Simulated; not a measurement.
What r²SCAN and CCSD(T) cost for C2H6GeOS

C2H6GeOS (SMILES C1C[S][GeH2][O]1) has 11 atoms, and is taken here as neutral and with spin multiplicity 1. A run at the CCSD(T)/def2-SVP level (122 basis functions) needed 18 s, on 2 threads of an Intel Xeon at 2.7 GHz. Every run below took under a minute.

Neighbour distances include: Ge–S 2.22 Å, Ge–O 1.79 Å, C–S 1.84 Å, C–O 1.40 Å. Single points, computed with an electronic-structure code. Each one ran with 2 threads of an Intel Xeon at 2.7 GHz.

Method   Basis                       Energy (hartree)  Correlation energy (hartree)  Wall time  Notes
MP2      def2-TZVPP (267 functions)  −2628.09964       −1.00252                      9.3 s      17 frozen orbitals
CCSD(T)  def2-SVP (122 functions)    −2627.39628       −0.88540                      18 s       17 frozen orbitals

No ratio is drawn from the two times, since the runs differ in settings.

Another geometry was used too. Neighbour distances include: Ge–S 2.21 Å, Ge–O 1.78 Å, C–S 1.83 Å, C–O 1.41 Å. Single point, run with an electronic-structure code. Settings: def2-SVP (122 functions); no search from other starts. r²SCAN-D4 took 2.6 s on 2 threads of an Intel Xeon at 2.7 GHz. Result: energy −2629.65187 hartree.

The CCSD(T)/def2-SVP run was launched with:
    dft run input.yaml --threads 2 --pin off --max-ram 4350MiB --events-out events.jsonl --progress --plain --runs-dir runs

Times are wall-clock times, each measured once on a shared host, where other jobs can slow it. The program was a development build of December 2026, and later builds may differ in speed. Unless noted, its times include a search for a lower state from other starts. The results hold for the settings shown, and need not be converged.
